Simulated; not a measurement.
# Timings for BNH3SF: PBE, CCSD(T) and more

BNH3SF has 7 atoms, and is taken here as neutral and with spin multiplicity 1. A run at the CCSD(T)/def2-TZVPP level (177 basis functions) finished in 45 s, on 2 threads of an Arm Neoverse V2. Every run below took under a minute.

Neighbour distances include: B–S 2.06 Å, B–F 1.33 Å, B–N 1.33 Å, S–H 1.35 to 1.42 Å. The geometry comes from a search for a transition state. Single points, run with an electronic-structure code. Each one ran with 2 threads of an Arm Neoverse V2.

| Method | Basis | Energy (hartree) | Correlation energy (hartree) | HOMO–LUMO gap (eV) | Wall time | Notes |
| --- | --- | --- | --- | --- | --- | --- |
| LDA | def2-TZVPP (177 functions) | −576.83444 | – | – | 1.1 s |  |
| PBE-D4 | def2-TZVPP (177 functions) | −579.20372 | – | – | 1.8 s |  |
| B97M-V | def2-TZVPP (177 functions) | −579.42857 | – | – | 7.5 s |  |
| r²SCAN-D4 | def2-TZVPP (177 functions) | −579.45373 | – | – | 3.7 s |  |
| HF | STO-3G (27 functions) | −571.03963 | – | – | 0.10 s |  |
| B3LYP-D4 | def2-TZVPP (177 functions) | −579.59779 | – | – | 2.4 s |  |
| PBE0-D4 | def2-TZVPP (177 functions) | −579.23613 | – | 7.02 | 2.5 s |  |
| ωB97M-V | def2-TZVPP (177 functions) | −579.48560 | – | – | 7.0 s |  |
| PBE-QIDH | def2-TZVPP (177 functions) | −579.12043 | – | – | 4.5 s | 8 frozen orbitals |
| MP2 | def2-QZVPP (331 functions) | −578.79349 | −0.81764 | – | 13 s | 8 frozen orbitals |
| RPA@PBE | def2-TZVPP (177 functions) | −579.10299 | −1.19853 | – | 4.2 s | 8 frozen orbitals |
| CCSD(T) | def2-TZVPP (177 functions) | −578.76794 | −0.81190 | – | 45 s | 8 frozen orbitals |

With matching settings and hardware, PBE-QIDH/def2-TZVPP took about 2.5 times as long as PBE-D4/def2-TZVPP, RPA@PBE/def2-TZVPP about 2.4 times and CCSD(T)/def2-TZVPP about 26 times. No ratio to PBE-D4/def2-TZVPP is drawn for MP2/def2-QZVPP, since the runs differ in settings.

The CCSD(T)/def2-TZVPP run was launched with `dft run in.yaml --threads 2 --pin off --events-out ev --progress --plain --max-ram 4352MiB`.

Each time is the wall time of a single run on a host shared with other jobs, which makes it rough. The times of the program are those of a development build of December 2026. Unless noted, its times include a search for a lower state from other starts. Results belong to these settings; their convergence is not shown here.
